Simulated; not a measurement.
How long does r²SCAN take for C2H3FGa?

C2H3FGa has 7 atoms, and is taken here with a charge of +1 and with spin multiplicity 1. A run at the r²SCAN-D4/def2-SVP level (89 basis functions) needed 0.70 s, on 2 threads of an Intel Xeon 6975P-C (Granite Rapids).

Neighbour distances include: Ga–F 1.71 Å, Ga–C 2.47 Å, C–C 1.22 Å, Ga–H 1.52 Å. Single points, computed with an electronic-structure code. Hardware for each run: 2 threads of an Intel Xeon 6975P-C (Granite Rapids).

Method     Basis                    Energy (hartree)  HOMO–LUMO gap (eV)  Wall time  Notes
r²SCAN-D4  def2-SVP (89 functions)  −2101.89203       6.14                0.70 s     no search from other starts
HF         STO-3G (36 functions)    −2075.17147       –                   0.12 s

No ratio is drawn from the two times, since the runs differ in settings.

The r²SCAN-D4/def2-SVP run was launched with:
    dft run input.yaml --threads 2 --pin off --max-ram 4350MiB --events-out events.jsonl --progress --plain --runs-dir runs

Times are wall-clock times, each measured once on a shared host, where other jobs can slow it. The program was a development build of December 2026, and later builds may differ in speed. Unless noted, its times include a search for a lower state from other starts. Results belong to these settings; their convergence is not shown here.
